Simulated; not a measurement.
What PBE and CCSD(T) cost for C3H5FZn

C3H5FZn (SMILES CC(F)=[CH][ZnH]) has 10 atoms, and is taken here as neutral and with spin multiplicity 1. A run at the CCSD(T)/def2-TZVPP level (258 basis functions) took 4.8 min, on 4 threads of an Arm Neoverse V1. Every run below took under five minutes.

Neighbour distances include: Zn–C 1.92 Å, C–F 1.36 Å, C–C 1.33 to 1.48 Å, Zn–H 1.54 Å. Single points, run with an electronic-structure code. Each one ran with 4 threads of an Arm Neoverse V1.

Method     Basis                       Energy (hartree)  Correlation energy (hartree)  HOMO–LUMO gap (eV)  Dipole (D)  Wall time  Notes
PBE-D4     def2-TZVPP (258 functions)  −1996.10470       –                             4.53                0.95        3.1 s      also forces
r²SCAN-D4  def2-TZVPP (258 functions)  −1996.49363       –                             4.99                1.02        6.5 s      also forces
B3LYP-D4   def2-TZVPP (258 functions)  −1996.68747       –                             5.98                1.06        6.5 s      also forces
PBE0-D4    def2-TZVPP (258 functions)  −1996.13355       –                             6.45                –           4.1 s
ωB97X-V    def2-TZVPP (258 functions)  −1996.38101       –                             10.53               –           10 s
B2PLYP     def2-TZVPP (258 functions)  −1996.17523       –                             –                   –           7.5 s      13 frozen orbitals
MP2        def2-QZVPP (478 functions)  −1995.19891       −1.34879                      –                   –           28 s       13 frozen orbitals
CCSD(T)    def2-TZVPP (258 functions)  −1995.08264       −1.28323                      –                   –           4.8 min    13 frozen orbitals

On like hardware and at like settings, r²SCAN-D4/def2-TZVPP took about 2.1 times as long as PBE-D4/def2-TZVPP, and B3LYP-D4/def2-TZVPP about 2.1 times. No ratio to PBE-D4/def2-TZVPP is drawn for the other higher levels, since the runs differ in settings.

The CCSD(T)/def2-TZVPP run was launched with:
    dft run in.yaml --threads 4 --pin off --events-out ev --progress --plain --max-ram 10444MiB

Times are wall-clock times, each measured once on a host shared with other jobs, which makes it rough. The times of the program are those of a development build of December 2026. Unless noted, its times include a search for a lower state from other starts. The results hold for the settings shown, and need not be converged.
